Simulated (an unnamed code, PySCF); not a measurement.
How long does CCSD(T) take for C2H6OSi?

C2H6OSi (SMILES CO[Si]C) has 10 atoms, and is taken here as neutral and with spin multiplicity 1. A run at the CCSD(T)/cc-pVDZ level (90 basis functions) needed 23 s in the unnamed code, on 1 thread of an Arm Neoverse V2.

Neighbour distances: Si–O 1.65 Å, Si–C 1.91 Å, C–O 1.41 Å, C–H 1.09 to 1.10 Å. Single points, computed with the unnamed code. Settings: cc-pVDZ (90 functions). Each run used 1 thread of an Arm Neoverse V2.

Method   Energy (hartree)  Correlation energy (hartree)  HOMO–LUMO gap (eV)  Wall time  Notes
PBE      −444.17834        –                             2.73                7.5 s
revPBE   −444.41360        –                             2.75                7.5 s
r²SCAN   −444.40675        –                             3.04                14 s
HF       −443.01509        –                             10.34               3.3 s
B3LYP    −444.54676        –                             4.29                8.4 s
PBE0     −444.22265        –                             4.65                8.1 s
ωB97M-V  −444.43431        –                             8.80                74 s
B2PLYP   −444.23685        –                             –                   12 s       8 frozen orbitals
MP2      −443.57205        −0.55696                      –                   3.9 s      8 frozen orbitals
RPA@PBE  −443.90429        −0.92627                      –                   14 s       8 frozen orbitals
CCSD(T)  −443.63889        −0.62380                      –                   23 s       8 frozen orbitals

At the same numerical settings on the same kind of machine, ωB97M-V took about 9.9 times as long as PBE, B2PLYP about 1.6 times and MP2 about 0.52 times. A ratio under one can come from fewer iterations or a quieter host. No ratio to PBE is drawn for r²SCAN, RPA@PBE or CCSD(T), because of different settings or searches for a lower state. MP2 gives 89 % of the correlation energy of CCSD(T).

Another geometry was used too. Neighbour distances: Si–O 1.65 Å, C–O 1.41 Å, C–H 1.09 to 1.10 Å. No bond of normal length joins CH3OSi and CH3, which come within 2.48 Å. The geometry need not be a minimum. Single points, run with PySCF 2.14.0. Settings: cc-pVDZ (90 functions). Each one ran with 1 thread of an Arm Neoverse V1.

Method   Energy (hartree)  Correlation energy (hartree)  HOMO–LUMO gap (eV)  Dipole (D)  Notes
PBE      −444.14635        –                             2.24                1.67
r²SCAN   −444.37057        –                             2.53                1.73
PBE0     −444.18466        –                             4.08                1.57
B2PLYP   −444.20117        –                             –                   –           8 frozen orbitals
CCSD(T)  −443.60417        −0.63108                      –                   –           8 frozen orbitals

The CCSD(T) (unnamed code) run was launched with:
    dft run molecule.yaml --threads 1 --pin off --max-ram 2610MiB --events-out events.jsonl --progress --plain --runs-dir runs

Times are wall-clock times, each measured once on a shared host, where other jobs can slow it. The times of the unnamed code are those of a development build of December 2026. Unless noted, its times include a search for a lower state from other starts. The results hold for the settings shown, and need not be converged.
